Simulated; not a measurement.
# How long does CCSD(T) take for C3H2Cl?

C3H2Cl has 6 atoms, and is taken here with a charge of +1 and with spin multiplicity 1. A run at the CCSD(T)/def2-TZVPP level (163 basis functions) needed 25 s, on 2 threads of an Arm Neoverse V2. Every run below took under a minute.

Neighbour distances: C–Cl 1.75 Å, C–C 1.30 to 1.45 Å, Cl–H 1.32 Å, C–H 1.08 Å. Single points, run with an electronic-structure code. Settings: def2-TZVPP (163 functions). Each run used 2 threads of an Arm Neoverse V2.
- PBE-D4: 1.4 s; energy −574.90975 hartree
- r²SCAN-D4: 3.3 s; energy −575.13827 hartree
- B3LYP-D4: 2.1 s; energy −575.25772 hartree
- PBE0-D4: 2.0 s; energy −574.94805 hartree, HOMO–LUMO gap 5.19 eV
- ωB97M-V: 6.5 s; energy −575.17421 hartree
- CCSD(T) (8 frozen orbitals): 25 s; energy −574.49022 hartree, correlation energy −0.67829 hartree

At the same numerical settings on the same kind of machine, r²SCAN-D4 took about 2.3 times as long as PBE-D4, ωB97M-V about 4.7 times and CCSD(T) about 18 times.

The CCSD(T) run was launched with `dft run in.yaml --threads 2 --pin off --events-out ev --progress --plain --max-ram 4352MiB`.

Each time is the wall time of a single run on a shared host, where other jobs can slow it. The times of the program are those of a development build of December 2026. Unless noted, its times include a search for a lower state from other starts. The results hold for the settings shown, and need not be converged.
